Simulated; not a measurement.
CH4AlNOSe: results and run times by method

CH4AlNOSe (SMILES O[C]1([SeH])[NH][AlH]1) has 9 atoms, and is taken here as neutral and with spin multiplicity 1. A geometry optimisation at the r²SCAN/def2-SVP level (112 basis functions) finished in 64 s, on 2 threads of an Intel Xeon 6975P-C (Granite Rapids). Every run below took under five minutes.

Neighbour distances at the start include: C–Se 1.94 Å, Al–N 1.89 Å, Al–C 1.92 Å, C–O 1.37 Å. Geometry optimisations, computed with an electronic-structure code.

Method  Basis                       Energy (hartree)  Dipole (D)  Wall time  Hardware
PBE     def2-mTZVP (132 functions)  −2813.79109       1.46        67 s       2 threads, Arm Neoverse V1
r²SCAN  def2-SVP (112 functions)    −2813.80297       1.46        64 s       2 threads, Intel Xeon 6975P-C (Granite Rapids)

No ratio is drawn from the two times, since the runs differ in hardware and settings.

The r²SCAN/def2-SVP run was launched with:
    dft run input.yaml --threads 2 --pin off --max-ram 3072MiB --backend cpu --events-out ev --progress --plain --runs-dir out

Times are wall-clock times, each measured once on a host shared with other jobs, which makes it rough. The times of the program are those of a development build of December 2026. Unless noted, its times include a search for a lower state from other starts. The results hold for the settings shown, and need not be converged.
